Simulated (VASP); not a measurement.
# What PBE and PBE0 cost for AmSb

The system is a crystal of composition AmSb. A run at the PBE0 level (2 atoms, 6×6×6 k mesh) needed 25 min in VASP, with 4 MPI ranks on an Intel Xeon 6975P-C (Granite Rapids).

Cell: 2 atoms, space group Fm-3m, edges of 4.412 Å, angles of 60°, 30.37 Å³ per atom. Single points with populations, computed with VASP 6.6.1. Settings: spin-polarised.

| Method | Basis | k mesh | Gap (eV) | Pressure (GPa) | Net moment (μB) | Wall time | Hardware | Notes |
| --- | --- | --- | --- | --- | --- | --- | --- | --- |
| PBE | PAW (Am, Sb), 500 eV | 6×6×6 | none | 2.1 | 6.13 | 32 s | 1 MPI rank, Intel Xeon Platinum 8488C (Sapphire Rapids) |  |
| PBEsol | PAW (Am, Sb), 500 eV | 10×10×10 | none | −1.6 | 6.12 | 2.4 min | 1 MPI rank, Intel Xeon Platinum 8375C (Ice Lake) |  |
| PBE0 | PAW (Am, Sb), 450 eV | 6×6×6 | none | 2.5 | 6.14 | 25 min | 4 MPI ranks, Intel Xeon 6975P-C (Granite Rapids) | also fields on a grid |

No ratio to PBE is drawn for PBE0, since the runs differ in hardware and settings. The time of PBE0 includes a first step with PBE, which took 12 s.

Starting cell: 2 atoms, space group Fm-3m, edges of 4.470 Å, angles of 60°, 31.59 Å³ per atom. Relaxation of cell and atoms, run with VASP 6.6.1. Further output: populations. Settings: plane waves to 800 eV with PAW (Am, Sb); a 9×9×9 k mesh; spin-polarised. r²SCAN took 10 min with 4 MPI ranks on an Intel Xeon Platinum 8488C (Sapphire Rapids). Result: relaxed volume 32.06 Å³/atom, no gap, net moment 6.13 μB.

The time of r²SCAN includes a first relaxation with PBE, which took 65 s.

Starting cell: 2 atoms, space group Fm-3m, edges of 4.412 Å, angles of 60°, 30.37 Å³ per atom. Relaxation of cell and atoms, run with VASP 6.6.1. Further output: populations. Settings: plane waves to 500 eV with PAW (Am, Sb); a 4×4×4 k mesh; spin-polarised. B3LYP-D4 took 49 min with 4 MPI ranks on an Intel Xeon Platinum 8488C (Sapphire Rapids). Result: relaxed volume 30.59 Å³/atom, no gap, net moment 6.09 μB.

The time of B3LYP-D4 includes a first relaxation with PBE, which took 1.7 min.

Each step of the PBE0 run was launched with `mpirun -np 4 vasp_std > vasp.out`.

Times are wall-clock times, each measured once on a shared host, where other jobs can slow it. Some runs may not have reached the lowest state. The results hold for the settings shown, and need not be converged.
